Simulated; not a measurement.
# What BLYP and CCSD(T) cost for C2H6FMoNO2

C2H6FMoNO2 (SMILES C[N](C)[Mo](=[O])(=[O])[F]) has 13 atoms, and is taken here as neutral and with spin multiplicity 1. A run at the CCSD(T)/def2-TZVPP level (326 basis functions) finished in 32 s, on one NVIDIA H100 GPU and 2 threads of an AMD EPYC 7R13 (Zen 3). Every run below took under a minute.

Neighbour distances include: Mo–F 1.86 Å, Mo–O 1.68 Å, Mo–N 1.90 Å, C–N 1.45 Å. Single points, computed with an electronic-structure code.

| Method | Basis | Energy (hartree) | Correlation energy (hartree) | HOMO–LUMO gap (eV) | Dipole (D) | Wall time | Hardware | Notes |
| --- | --- | --- | --- | --- | --- | --- | --- | --- |
| BLYP-D4 | def2-TZVPP (326 functions) | −453.36938 | – | 3.72 | – | 9.0 s | 1 × NVIDIA H100 + 2 threads, AMD EPYC 7R13 (Zen 3) | core potential |
| revPBE-D4 | def2-TZVPP (326 functions) | −453.41482 | – | 3.73 | – | 9.0 s | 1 × NVIDIA H100 + 2 threads, AMD EPYC 7R13 (Zen 3) | core potential |
| B97M-V | def2-TZVPP (326 functions) | −453.34247 | – | 4.18 | – | 15 s | 1 × NVIDIA H100 + 2 threads, AMD EPYC 7R13 (Zen 3) | core potential |
| r²SCAN-D4 | def2-TZVPP (326 functions) | −453.28746 | – | 4.03 | 4.74 | 14 s | 1 × NVIDIA H100 + 2 threads, AMD EPYC 7R13 (Zen 3) | core potential; also forces |
| HSE06-D4 | def2-TZVPP (326 functions) | −452.97425 | – | 5.03 | – | 9.0 s | 1 × NVIDIA H100 + 2 threads, AMD EPYC 7R13 (Zen 3) | core potential |
| PBE0-D4 | def2-TZVPP (326 functions) | −452.99309 | – | 5.82 | – | 16 s | 1 × NVIDIA H100 + 2 threads, AMD EPYC 7R13 (Zen 3) | core potential |
| r²SCANh-D4 | def2-TZVPP (326 functions) | −453.22935 | – | 4.82 | – | 10 s | 1 × NVIDIA H100 + 2 threads, AMD EPYC 7R13 (Zen 3) | core potential |
| B2PLYP | def2-TZVPP (326 functions) | −453.08590 | – | – | – | 15 s | 1 × NVIDIA H100 + 2 threads, AMD EPYC 7R13 (Zen 3) | 6 frozen orbitals; core potential |
| MP2 | def2-QZVPP (603 functions) | −452.69810 | −2.06247 | – | – | 16 s | 1 × NVIDIA H100 + 2 threads, AMD EPYC 7R13 (Zen 3) | 6 frozen orbitals; core potential |
| RPA@PBE | def2-TZVPP (326 functions) | −453.29087 | −2.79069 | – | – | 11 s | 1 × NVIDIA H100 + 2 threads, AMD EPYC 7R13 (Zen 3) | 6 frozen orbitals; core potential |
| CCSD(T) | STO-3G (63 functions) | −4314.50866 | −0.64520 | – | – | 3.0 s | 2 threads, AMD EPYC 7R13 (Zen 3) | 20 frozen orbitals |
| CCSD(T) | def2-TZVPP (326 functions) | −452.56368 | −1.95129 | – | – | 32 s | 1 × NVIDIA H100 + 2 threads, AMD EPYC 7R13 (Zen 3) | 6 frozen orbitals; core potential |

No ratio to BLYP-D4/def2-TZVPP is drawn for the higher levels, because of different hardware or settings or a GPU on a shared host.

The CCSD(T)/def2-TZVPP run was launched with `dft run in.yaml --threads 2 --pin off --events-out ev --progress --plain --max-ram 32768MiB --backend cuda --devices 0, --max-vram 18GiB`.

Each time is the wall time of a single run on a host shared with other jobs, which makes it rough. Other jobs may have used the GPU too. The times of the program are those of a development build of December 2026. Unless noted, its times include a search for a lower state from other starts. The results hold for the settings shown, and need not be converged.
